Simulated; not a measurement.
# What r²SCAN and PBE0 cost for CH2GeN

CH2GeN (SMILES [CH2-][N+]#[Ge-]) has 5 atoms, and is taken here with a charge of −1 and with spin multiplicity 1. A run at the PBE0/def2-TZVPD level (146 basis functions) needed 1.3 s, on 1 thread of an Intel Xeon 6975P-C (Granite Rapids).

Neighbour distances: Ge–N 1.64 Å, C–N 1.35 Å, C–H 1.11 Å. Single points, computed with an electronic-structure code. Each one ran with 2 threads of an Arm Neoverse V1.
- r²SCAN-D4 (def2-SVPD, 94 functions; no search from other starts): 1.5 s; energy −2170.63463 hartree
- HF (STO-3G, 30 functions): 0.12 s; energy −2143.79698 hartree

No cost ratio is given, since the runs differ in settings.

Another geometry was used too. Neighbour distances: Ge–N 1.75 Å, C–N 1.28 Å, C–H 1.09 Å. Single point, run with an electronic-structure code. Settings: def2-TZVPD (146 functions); no search from other starts. PBE0 took 1.3 s on 1 thread of an Intel Xeon 6975P-C (Granite Rapids). Result: energy −2170.68677 hartree.

The PBE0/def2-TZVPD run was launched with `dft run input.yaml --threads 1 --pin off --max-ram 2610MiB --events-out events.jsonl --progress --plain --runs-dir runs`.

Times are wall-clock times, each measured once on a shared host, where other jobs can slow it. The times of the program are those of a development build of December 2026. Unless noted, its times include a search for a lower state from other starts. The results hold for the settings shown, and need not be converged.
